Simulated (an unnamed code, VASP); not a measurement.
# Ag4C at 2 levels of theory: results, times and hardware

The system is a slab of composition Ag4C. A run at the r²SCAN level (5 atoms, 12×12×1 k mesh) finished in 8.1 s in the unnamed code, on 4 threads of an AMD EPYC 9R45 (Zen 5).

Cell: 5 atoms, edges of 2.867, 2.867 and 25.082 Å, angles of 90°. Single point with forces and stress, computed with VASP 6.6.1. Settings: plane waves to 520 eV with PAW (Ag, C); a 10×10×1 k mesh; no spin polarisation; PBEsol. Result: no gap, largest force 0.128 eV/Å.

Another structure of this composition: 5 atoms, edges of 2.904, 2.904 and 26.122 Å, angles of 90°, 90° and 120°. Single point with forces, stress and fields on a grid, run with the unnamed code. Settings: plane waves to 500 eV with PAW; a 12×12×1 k mesh; no spin polarisation. r²SCAN took 8.1 s on 4 threads of an AMD EPYC 9R45 (Zen 5). Result: no gap, largest force 0.076 eV/Å.

The r²SCAN run was launched with `dft run input.yaml --threads 4 --pin off --max-ram 10240MiB --backend cpu --events-out ev --progress --plain --runs-dir out`.

Times are wall-clock times, each measured once on a shared host, where other jobs can slow it. The unnamed code was a development build of December 2026, and later builds may differ in speed. The results hold for the settings shown, and need not be converged.
